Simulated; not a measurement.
# Timings for AlSi2HO: HF and r²SCAN

AlSi2HO has 5 atoms, and is taken here as neutral and with spin multiplicity 1. A run at the r²SCAN-D4/def2-SVP level (73 basis functions) needed 1.4 s, on 1 thread of an Intel Xeon 6975P-C (Granite Rapids). Every run below took under ten seconds.

Neighbour distances: Si–Si 2.20 Å, Al–Si 2.42 Å, Al–O 1.59 Å, Al–H 1.55 Å. Single points, computed with an electronic-structure code. Each one ran with 1 thread of an Intel Xeon 6975P-C (Granite Rapids).

| Method | Basis | Energy (hartree) | HOMO–LUMO gap (eV) | Wall time | Notes |
| --- | --- | --- | --- | --- | --- |
| r²SCAN-D4 | def2-SVP (73 functions) | −896.67032 | 0.34 | 1.4 s | no search from other starts |
| HF | STO-3G (33 functions) | −884.35267 | – | 0.46 s |  |

No cost ratio is given, since the runs differ in settings.

The r²SCAN-D4/def2-SVP run was launched with `dft run input.yaml --threads 1 --pin off --max-ram 2610MiB --events-out events.jsonl --progress --plain --runs-dir runs`.

Each time is the wall time of a single run on a shared host, where other jobs can slow it. The program was a development build of December 2026, and later builds may differ in speed. Unless noted, its times include a search for a lower state from other starts. Results belong to these settings; their convergence is not shown here.
